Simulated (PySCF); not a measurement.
# What ωB97X and TPSSh cost for C5H9DyN2

C5H9DyN2 has 17 atoms, and is taken here with a charge of +1 and with spin multiplicity 1. A run at the TPSSh level (173 basis functions) needed 30 s in PySCF, on 4 threads of an Arm Neoverse V2, building on an earlier run. Every run below took under a minute.

Neighbour distances include: Dy–N 2.07 Å, Dy–C 2.54 to 2.58 Å, C–C 1.40 to 1.43 Å, N–H 1.02 Å. Single points with forces, run with PySCF 2.14.0. Settings: Dy lcecp-2-SVP with ECP54, C def2-SVP, H def2-SVP, N def2-SVP (173 functions); density fitting; 8 f electrons in the core, outside the multiplicity; started from an earlier run. Each one ran with 4 threads of an Arm Neoverse V2.
- TPSSh: 30 s; energy −349.11132 hartree, HOMO–LUMO gap 2.38 eV
- ωB97X: 27 s; energy −348.99588 hartree, HOMO–LUMO gap 7.68 eV

No cost ratio is given, because of a start from an earlier run.

The TPSSh run was launched with `OMP_NUM_THREADS=4 python run.py`.

Times are wall-clock times, each measured once on a host shared with other jobs, which makes it rough. Results belong to these settings; their convergence is not shown here.
